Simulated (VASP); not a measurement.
# What PBE and r²SCAN cost for In2GeO

The system is a crystal of composition In2GeO. A run at the r²SCAN level (4 atoms, 12×12×12 k mesh) finished in 30 min in VASP, with 1 MPI rank on an Intel Xeon.

Cell: 4 atoms, space group P-3m1, edges of 5.068, 5.068 and 3.938 Å, angles of 90°, 90° and 120°, 21.90 Å³ per atom. Single points with forces and stress, computed with VASP 6.6.1. Settings: a 12×12×12 k mesh; no spin polarisation.

| Method | Basis | Gap (eV) | Pressure (GPa) | Largest force (eV/Å) | Wall time | Hardware | Notes |
| --- | --- | --- | --- | --- | --- | --- | --- |
| PBE | PAW (Ge_d, In_d, O), 520 eV | none | 0.0 | 0.001 | 7.5 min | 1 MPI rank, Intel Xeon Platinum 8488C (Sapphire Rapids) | also fields on a grid |
| r²SCAN | PAW (Ge_d, In_d, O), 660 eV | none | −2.3 | 0.076 | 30 min | 1 MPI rank, Intel Xeon |  |

No cost ratio is given, since the runs differ in hardware and settings. The time of r²SCAN includes a first step with PBE, which took 8.2 min.

Each step of the r²SCAN run was launched with `mpirun -np 1 vasp_std > vasp.out`.

Times are wall-clock times, each measured once on a shared host, where other jobs can slow it. The results hold for the settings shown, and need not be converged.
